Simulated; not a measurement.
Timings for C2HOS: PBE, CCSD(T) and more

C2HOS has 5 atoms, and is taken here with a charge of +1 and with spin multiplicity 1. A run at the CCSD(T)/def2-TZVPP level (149 basis functions) needed 20 s, on 2 threads of an Arm Neoverse V1.

Neighbour distances: C–S 1.48 Å, C–O 1.19 Å, C–C 1.50 Å, C–H 1.10 Å. Single points, computed with an electronic-structure code. Settings: def2-TZVPP (149 functions). Hardware for each run: 2 threads of an Arm Neoverse V1.

Method     Energy (hartree)  Correlation energy (hartree)  HOMO–LUMO gap (eV)  Wall time  Notes
PBE-D4     −549.58109        –                             –                   1.4 s
r²SCAN-D4  −549.80505        –                             –                   2.9 s
B3LYP-D4   −549.93459        –                             –                   1.8 s
PBE0-D4    −549.59914        –                             4.43                1.7 s
ωB97M-V    −549.84929        –                             –                   6.0 s
CCSD(T)    −549.15176        −0.73558                      –                   20 s       8 frozen orbitals

At the same numerical settings on the same kind of machine, r²SCAN-D4 took about 2.2 times as long as PBE-D4, ωB97M-V about 4.5 times and CCSD(T) about 14 times.

The CCSD(T) run was launched with:
    dft run in.yaml --threads 2 --pin off --events-out ev --progress --plain --max-ram 4352MiB

Each time is the wall time of a single run on a shared host, where other jobs can slow it. The times of the program are those of a development build of December 2026. Unless noted, its times include a search for a lower state from other starts. The results hold for the settings shown, and need not be converged.
